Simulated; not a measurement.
Timings for GaPNH: PBE, CCSD(T) and more

GaPNH has 4 atoms, and is taken here with a charge of +1 and with spin multiplicity 4, which need not be its ground state. A run at the CCSD(T)/cc-pVDZ level (64 basis functions) took 66 s, on 1 thread of an Arm Neoverse V2.

Neighbour distances: Ga–N 1.82 Å, P–N 1.53 Å, Ga–H 1.58 Å. Single points, run with an electronic-structure code. Settings: cc-pVDZ (64 functions); unrestricted. Each one ran with 1 thread of an Arm Neoverse V2.

Method     Energy (hartree)  Correlation energy (hartree)  Wall time  Notes
PBE        −2320.55245       –                             17 s
B97M-V     −2320.59319       –                             55 s
r²SCAN     −2320.99602       –                             78 s       also forces
HF         −2318.60122       –                             14 s
B3LYP      −2321.12933       –                             12 s
CAM-B3LYP  −2321.15793       –                             12 s
ωB97M-V    −2320.91779       –                             47 s       also forces
B2PLYP     −2320.46350       –                             15 s       20 frozen orbitals
RPA@PBE    −2319.01602       −0.51006                      21 s       20 frozen orbitals
CCSD(T)    −2318.89180       −0.29058                      66 s       20 frozen orbitals; also forces

No ratio to PBE is drawn for the higher levels, because of different settings or searches for a lower state.

The CCSD(T) run was launched with:
    dft run in.yaml --threads 1 --pin off --events-out ev --progress --plain --max-ram 2393MiB

Times are wall-clock times, each measured once on a shared host, where other jobs can slow it. The times of the program are those of a development build of December 2026. Unless noted, its times include a search for a lower state from other starts. Results belong to these settings; their convergence is not shown here.
